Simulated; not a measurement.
# Timings for HfSiN3H9O: PBE, CCSD(T) and more

HfSiN3H9O has 15 atoms, and is taken here as neutral and with spin multiplicity 1. A run at the CCSD(T)/def2-TZVPP level needed 4.4 min, on 8 threads of an Intel Xeon 6975P-C (Granite Rapids).

Neighbour distances include: Hf–O 1.97 Å, Hf–N 2.04 Å, Si–O 1.65 Å, Si–H 1.50 Å. Single points, run with an electronic-structure code. Settings: def2-TZVPP; core potential.

| Method | Energy (hartree) | Dipole (D) | Wall time | Hardware | Notes |
| --- | --- | --- | --- | --- | --- |
| LDA | −579.55588 | 1.39 | 2.3 s | 8 threads, Intel Xeon Platinum 8259CL (Cascade Lake) | also forces |
| PBE-D4 | −582.35645 | 1.40 | 3.2 s | 8 threads, Intel Xeon Platinum 8259CL (Cascade Lake) | also forces |
| B97M-V | −582.64918 | 1.50 | 10 s | 8 threads, Intel Xeon Platinum 8259CL (Cascade Lake) | also forces |
| r²SCAN-D4 | −582.63791 | 1.38 | 4.6 s | 8 threads, Intel Xeon Platinum 8259CL (Cascade Lake) | also forces |
| B3LYP-D4 | −582.83601 | 1.30 | 6.1 s | 8 threads, Intel Xeon Platinum 8259CL (Cascade Lake) | also forces |
| PBE0-D4 | −582.36023 | 1.32 | 5.8 s | 8 threads, Intel Xeon Platinum 8259CL (Cascade Lake) | also forces |
| ωB97M-V | −582.57071 | 1.28 | 13 s | 8 threads, Intel Xeon Platinum 8259CL (Cascade Lake) | also forces |
| PBE-QIDH | −582.15921 | – | 8.6 s | 8 threads, Intel Xeon Platinum 8259CL (Cascade Lake) |  |
| MP2 | −581.57562 | – | 5.2 s | 8 threads, Intel Xeon Platinum 8259CL (Cascade Lake) |  |
| CCSD(T) | −581.66530 | – | 4.4 min | 8 threads, Intel Xeon 6975P-C (Granite Rapids) |  |

At the same numerical settings on the same kind of machine, r²SCAN-D4 took about 1.4 times as long as PBE-D4, and ωB97M-V about 3.9 times. No ratio to PBE-D4 is drawn for PBE-QIDH, MP2 or CCSD(T), since the runs differ in hardware or settings.

The CCSD(T) run was launched with `dft run input.yaml --threads 8 --pin off --max-ram 18432MiB --backend cpu --events-out ev --progress --plain --runs-dir out`.

Each time is the wall time of a single run on a host shared with other jobs, which makes it rough. The program was a development build of December 2026, and later builds may differ in speed. Unless noted, its times include a search for a lower state from other starts. Results belong to these settings; their convergence is not shown here.
